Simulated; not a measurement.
CHNSe: results and run times by method

CHNSe (SMILES C#[N+][Se-]) has 4 atoms, and is taken here as neutral and with spin multiplicity 1. A run at the CCSD(T)/def2-TZVPP level (124 basis functions) took 12 s, on 2 threads of an Intel Xeon at 2.5 GHz (Skylake/Cascade Lake). Every run below took under a minute.

Neighbour distances: N–Se 1.67 Å, C–N 1.17 Å, C–H 1.05 Å. Single points, computed with an electronic-structure code. Each one ran with 2 threads of an Intel Xeon at 2.5 GHz (Skylake/Cascade Lake).

Method     Basis                    Energy (hartree)  Wall time  Notes
r²SCAN-D4  def2-SVP (65 functions)  −2494.51970       1.7 s      no search from other starts
HF         STO-3G (29 functions)    −2465.17546       0.47 s

No ratio is drawn from the two times, since the runs differ in settings.

Another geometry was used too. Neighbour distances: N–Se 1.75 Å, C–N 1.16 Å, C–H 1.06 Å. Single point, computed with an electronic-structure code. Settings: def2-TZVPP (124 functions). CCSD(T) (11 frozen orbitals) took 12 s on 2 threads of an Intel Xeon at 2.5 GHz (Skylake/Cascade Lake). Result: energy −2493.35798 hartree, correlation energy −0.65149 hartree.

The CCSD(T)/def2-TZVPP run was launched with:
    dft run input.yaml --threads 2 --pin off --max-ram 4350MiB --events-out events.jsonl --progress --plain --runs-dir runs

Each time is the wall time of a single run on a host shared with other jobs, which makes it rough. The times of the program are those of a development build of December 2026. Unless noted, its times include a search for a lower state from other starts. The results hold for the settings shown, and need not be converged.
